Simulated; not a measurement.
C8H22P2Pt at 4 levels of theory: results, times and hardware

C8H22P2Pt has 33 atoms, and is taken here as neutral and with spin multiplicity 1. A run at the MP2/def2-SVP level (290 basis functions) took 9.5 s, on 6 threads of an Intel Xeon at 2.7 GHz, building on an earlier run. Every run below took under a minute.

Neighbour distances include: Pt–P 2.31 Å, Pt–C 2.11 Å, C–P 1.84 to 1.88 Å, C–C 1.53 Å. Single points, computed with an electronic-structure code. Settings: no search from other starts; core potential; started from an earlier run. Hardware for each run: 6 threads of an Intel Xeon at 2.7 GHz.

Method     Basis                      Energy (hartree)  Correlation energy (hartree)  HOMO–LUMO gap (eV)  Wall time  Notes
PBE-D4     def2-SVP (290 functions)   −1119.10153       –                             4.04                4.5 s
r²SCAN-D4  def2-TZVP (494 functions)  −1120.21885       –                             4.27                15 s
PBE0-D4    def2-SVP (290 functions)   −1119.17254       –                             5.88                8.5 s
MP2        def2-SVP (290 functions)   −1117.10351       −1.87504                      –                   9.5 s      18 frozen orbitals

No ratio to PBE-D4/def2-SVP is drawn for r²SCAN-D4/def2-TZVP, PBE0-D4/def2-SVP or MP2/def2-SVP, because of different settings or a start from an earlier run.

The MP2/def2-SVP run was launched with:
    dft run in.yaml --threads 6 --pin off --events-out ev --progress --plain --max-ram 7833MiB

Each time is the wall time of a single run on a shared host, where other jobs can slow it. The program was a development build of December 2026, and later builds may differ in speed. The results hold for the settings shown, and need not be converged.
